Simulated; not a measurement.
# Timings for CH4GeNZn: HF and r²SCAN

CH4GeNZn has 8 atoms, and is taken here with a charge of +1 and with spin multiplicity 1. A run at the r²SCAN-D4/def2-SVP level (111 basis functions) finished in 1.2 s, on 2 threads of an Intel Xeon 6975P-C (Granite Rapids). Every run below took under ten seconds.

Neighbour distances include: Ge–N 1.97 Å, Ge–C 1.98 Å, Zn–N 1.97 Å, C–N 1.50 Å. Single points, computed with an electronic-structure code. Hardware for each run: 2 threads of an Intel Xeon 6975P-C (Granite Rapids).

| Method | Basis | Energy (hartree) | HOMO–LUMO gap (eV) | Wall time | Notes |
| --- | --- | --- | --- | --- | --- |
| r²SCAN-D4 | def2-SVP (111 functions) | −3950.71368 | 2.88 | 1.2 s | no search from other starts |
| HF | STO-3G (50 functions) | −3902.28117 | – | 0.40 s |  |

No cost ratio is given, since the runs differ in settings.

The r²SCAN-D4/def2-SVP run was launched with `dft run input.yaml --threads 2 --pin off --max-ram 4350MiB --events-out events.jsonl --progress --plain --runs-dir runs`.

Each time is the wall time of a single run on a shared host, where other jobs can slow it. The times of the program are those of a development build of December 2026. Unless noted, its times include a search for a lower state from other starts. The results hold for the settings shown, and need not be converged.
